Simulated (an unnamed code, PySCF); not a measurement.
# How long does CCSD(T) take for C4H6F3P?

C4H6F3P (SMILES FC(F)(F)C1CCP1) has 14 atoms, and is taken here as neutral and with spin multiplicity 1. A run at the CCSD(T)/def2-SVP level (146 basis functions) took 47 s in the unnamed code, on 4 threads of an Arm Neoverse V1.

Neighbour distances include: C–P 1.91 to 1.92 Å, C–F 1.35 to 1.36 Å, C–C 1.51 to 1.54 Å, P–H 1.44 Å. Single points, run with the unnamed code. Each one ran with 4 threads of an Arm Neoverse V1.
- MP2 (def2-TZVPP, 343 functions; 12 frozen orbitals): 11 s; energy −795.76585 hartree, correlation energy −1.55944 hartree
- CCSD(T) (def2-SVP, 146 functions; 12 frozen orbitals): 47 s; energy −794.85132 hartree, correlation energy −1.30779 hartree

No cost ratio is given, since the runs differ in settings.

Another geometry was used too. Neighbour distances include: C–P 1.88 to 1.90 Å, C–F 1.34 to 1.35 Å, C–C 1.50 to 1.54 Å, P–H 1.40 Å. NMR calculation with field gradients and fields on a grid, run with PySCF 2.14.0 (with in-house routines). Settings: pcSseg-1 (173 functions); density fitting; PBE0. Result: mean C shielding 133.6 ppm, mean H shielding 28.88 ppm, HOMO–LUMO gap 7.25 eV.

Neighbour distances include: C–P 1.88 to 1.90 Å, C–F 1.34 to 1.35 Å, C–C 1.50 to 1.54 Å, P–H 1.40 Å. Single point, run with the unnamed code. Settings: def2-SVP (146 functions); no search from other starts. r²SCAN-D4 took 2.2 s on 4 threads of an Arm Neoverse V1. Result: energy −796.21908 hartree.

The CCSD(T)/def2-SVP run was launched with `dft run input.yaml --threads 4 --pin off --max-ram 7830MiB --events-out events.jsonl --progress --plain --runs-dir runs`.

Times are wall-clock times, each measured once on a shared host, where other jobs can slow it. The unnamed code was a development build of December 2026, and later builds may differ in speed. Unless noted, its times include a search for a lower state from other starts. Results belong to these settings; their convergence is not shown here.
